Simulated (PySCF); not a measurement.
# C6H10O: results and run times by method

C6H10O (SMILES CCC1CC1C=O) has 17 atoms, and is taken here as neutral and with spin multiplicity 1. A run at the B3LYP/def2-SVP level (148 basis functions) needed 8.6 s in PySCF, on 1 thread of an Arm Neoverse V1. Every run below took under a minute.

Neighbour distances: C–O 1.20 Å, C–C 1.46 to 1.53 Å, C–H 1.08 to 1.11 Å. Single point, computed with PySCF 2.14.0 (with in-house routines). Settings: def2-SVP (148 functions); density fitting; continuum solvent, dichloromethane. B3LYP took 8.6 s on 1 thread of an Arm Neoverse V1. Result: energy −309.62578 hartree, HOMO–LUMO gap 6.30 eV, dipole 4.03 D.

The geometry is the same as above. NMR calculation, computed with PySCF 2.14.0 (with in-house routines). Settings: pcSseg-1 (169 functions); density fitting; continuum solvent, dichloromethane. KT2 took 17 s on 1 thread of an Arm Neoverse V1. Result: mean C shielding 131.1 ppm, mean H shielding 29.34 ppm, HOMO–LUMO gap 4.27 eV.

Each time is the wall time of a single run on a shared host, where other jobs can slow it. The results hold for the settings shown, and need not be converged.
